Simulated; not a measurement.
# Timings for HfTa7O19: PBEsol, HSE06 and more

The system is a supercell of composition HfTa7O19 with a charge of +1 per cell. A run at the HSE06 level (27 atoms, 1×1×1 shifted k mesh) finished in 44 s, on 8 threads of an Arm Neoverse V2, building on an earlier run. Every run below took under a minute.

Cell: 27 atoms, edges of 12.505, 6.727 and 13.272 Å, angles of 68.6°, 30.1° and 81.3°, 18.07 Å³ per atom. Single points with forces, run with an electronic-structure code. Settings: a 1×1×1 shifted k mesh; no spin polarisation. Each one ran with 8 threads of an Arm Neoverse V2.
- PBEsol (plane waves to 550 eV with PAW (an earlier set)): 6.4 s; gap 3.03 eV, largest force 0.020 eV/Å
- r²SCAN (plane waves to 500 eV with PAW (an earlier set)): 8.1 s; gap 3.46 eV, largest force 0.148 eV/Å
- HSE06 (plane waves to 420 eV with PAW (an earlier set); started from an earlier run; also populations and analysis of states): 44 s; gap 4.56 eV, largest force 0.352 eV/Å

No ratio to PBEsol is drawn for r²SCAN or HSE06, since the runs differ in settings.

The HSE06 run was launched with `dft run input.yaml --threads 8 --pin off --max-ram 18841MiB --backend cpu --events-out ev --progress --plain --runs-dir out`.

Each time is the wall time of a single run on a shared host, where other jobs can slow it. The times of the program are those of a development build of December 2026. Gaps lie between the cell's highest filled and lowest empty level on the k mesh. The 1×1×1 mesh is coarse, and a denser one would cost more. The results hold for the settings shown, and need not be converged.
